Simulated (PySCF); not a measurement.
# C2H6BBr3Se at 2 levels of theory: results, times and hardware

C2H6BBr3Se (SMILES C[Se+](C)[B-](Br)(Br)Br) has 13 atoms, and is taken here as neutral and with spin multiplicity 1. A run at the B3LYP/def2-SVP level (200 basis functions) needed 21 s in PySCF, on 1 thread of an Arm Neoverse V1. Every run below took under five minutes.

Neighbour distances: C–Se 1.95 Å, B–Br 1.93 to 1.94 Å, B–Se 2.46 Å, C–H 1.09 Å. NMR calculation with field gradients and fields on a grid, computed with PySCF 2.14.0 (with in-house routines). Settings: pcSseg-1 (245 functions); density fitting; continuum solvent, chloroform. mPW1PW91 took 91 s on 1 thread of an Arm Neoverse V1. Result: mean C shielding 164.2 ppm, mean H shielding 29.41 ppm, HOMO–LUMO gap 6.65 eV.

The geometry is the same as above. Single point, computed with PySCF 2.14.0 (with in-house routines). Settings: def2-SVP (200 functions); density fitting; continuum solvent, chloroform. B3LYP took 21 s on 1 thread of an Arm Neoverse V1. Result: energy −10227.61878 hartree, HOMO–LUMO gap 6.32 eV, dipole 6.05 D.

Each time is the wall time of a single run on a host shared with other jobs, which makes it rough. The results hold for the settings shown, and need not be converged.
